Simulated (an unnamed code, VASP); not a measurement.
# The cost of calculations on FeS2

The system is a crystal of composition FeS2. A run at the r²SCAN level (3 atoms, 6×6×4 k mesh) needed 21 min in VASP, with 1 MPI rank on an AMD EPYC 7R13 (Zen 3).

Cell: 3 atoms, space group R-3m, edges of 3.877, 3.877 and 5.021 Å, angles of 112.7°, 112.7° and 59.9°, 19.49 Å³ per atom. Single point with forces, stress and populations, computed with VASP 6.6.1. Settings: plane waves to 660 eV with PAW (Fe, S); a 6×6×4 k mesh; spin-polarised. r²SCAN took 21 min with 1 MPI rank on an AMD EPYC 7R13 (Zen 3). Result: no gap, pressure −3.5 GPa, largest force 0.763 eV/Å, net moment 3.78 μB.

The forces show that the atoms are well away from equilibrium. The time of r²SCAN includes a first step with PBE, which took 2.1 min. A busy host probably lengthened the run of r²SCAN.

Another cell: 3 atoms, space group C2/m, edges of 3.596, 3.596 and 4.324 Å, angles of 90°, 90° and 63°, 16.61 Å³ per atom. Single point with forces, stress and fields on a grid, run with the unnamed code. Settings: plane waves to 420 eV with PAW; an 8×8×6 k mesh; spin-polarised; PBE. Result: no gap, pressure −6.3 GPa, largest force 1.036 eV/Å, net moment 2.41 μB.

The forces show that the atoms are well away from equilibrium.

Each step of the r²SCAN run was launched with `mpirun -np 1 vasp_std > vasp.out`.

Times are wall-clock times, each measured once on a host shared with other jobs, which makes it rough. Results belong to these settings; their convergence is not shown here.
